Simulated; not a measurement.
# The cost of calculations on C2H5B3

C2H5B3 has 10 atoms, and is taken here with a charge of −1 and with spin multiplicity 2. A run at the PBE0-D4/def2-TZVPD level (230 basis functions) took 8.5 s, on 4 threads of an AMD EPYC 9R45 (Zen 5), building on an earlier run. Every run below took under a minute.

Neighbour distances include: C–C 1.59 Å, B–C 1.54 to 1.70 Å, B–B 1.62 to 1.69 Å, C–H 1.09 Å. Single points, computed with an electronic-structure code. Settings: def2-TZVPD (230 functions); unrestricted; no search from other starts; started from an earlier run. Each run used 4 threads of an AMD EPYC 9R45 (Zen 5).

| Method | Energy (hartree) | Wall time |
| --- | --- | --- |
| PBE-D4 | −153.48562 | 6.5 s |
| r²SCAN-D4 | −153.60542 | 12 s |
| PBE0-D4 | −153.50789 | 8.5 s |

No ratio to PBE-D4 is drawn for r²SCAN-D4 or PBE0-D4, because of a start from an earlier run. The highest filled level lies above zero in at least one run, where the extra charge is then held only by the finite basis.

The PBE0-D4 run was launched with `dft run in.yaml --threads 4 --pin off --events-out ev --progress --plain --max-ram 3916MiB`.

Each time is the wall time of a single run on a host shared with other jobs, which makes it rough. The times of the program are those of a development build of December 2026. The results hold for the settings shown, and need not be converged.
